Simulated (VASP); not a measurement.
# How long does r²SCAN take for MnCN2?

The system is a periodic cell of composition MnCN2. A run at the r²SCAN level (4 atoms, 5×5×5 k mesh) finished in 26 min in VASP, with 1 MPI rank on an AMD EPYC (Zen 5).

Cell: 4 atoms, edges of 5.160 Å, angles of 38°, 11.68 Å³ per atom. Single points with forces, stress and populations, computed with VASP 6.6.1. Settings: a 5×5×5 k mesh; spin-polarised.

| Method | Basis | Gap (eV) | Pressure (GPa) | Largest force (eV/Å) | Net moment (μB) | Wall time | Hardware |
| --- | --- | --- | --- | --- | --- | --- | --- |
| PBE | PAW (C, Mn_pv, N), 600 eV | 0.18 | 2.0 | 4.210 | 4.97 | 4.7 min | 1 MPI rank, Intel Xeon |
| r²SCAN | PAW (C, Mn_pv, N), 660 eV | 1.16 | −0.7 | 4.235 | 5.00 | 26 min | 1 MPI rank, AMD EPYC (Zen 5) |

No cost ratio is given, since the runs differ in hardware and settings. The forces show that the atoms are well away from equilibrium. The time of r²SCAN includes a first step with PBE, which took 6.4 min.

Each step of the r²SCAN run was launched with `mpirun -np 1 vasp_std > vasp.out`.

Each time is the wall time of a single run on a host shared with other jobs, which makes it rough. Gaps are read on the k mesh, which can miss the band edges. The results hold for the settings shown, and need not be converged.
